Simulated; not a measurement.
The cost of calculations on C3H8BI

C3H8BI has 13 atoms, and is taken here as neutral and with spin multiplicity 1. A run at the r²SCAN-D4/def2-SVP level (122 basis functions) needed 2.6 s, on 2 threads of an Arm Neoverse V1.

Neighbour distances include: C–I 2.22 Å, B–I 2.52 Å, C–C 1.50 Å, B–C 1.57 to 1.58 Å. Single points, computed with an electronic-structure code. Hardware for each run: 2 threads of an Arm Neoverse V1.

Method     Basis                     Energy (hartree)  Wall time  Notes
r²SCAN-D4  def2-SVP (122 functions)  −441.60166        2.6 s      no search from other starts; core potential
HF         STO-3G (55 functions)     −6991.95872       0.46 s

No ratio is drawn from the two times, since the runs differ in settings.

The r²SCAN-D4/def2-SVP run was launched with:
    dft run input.yaml --threads 2 --pin off --max-ram 4350MiB --events-out events.jsonl --progress --plain --runs-dir runs

Times are wall-clock times, each measured once on a host shared with other jobs, which makes it rough. The program was a development build of December 2026, and later builds may differ in speed. Unless noted, its times include a search for a lower state from other starts. The results hold for the settings shown, and need not be converged.
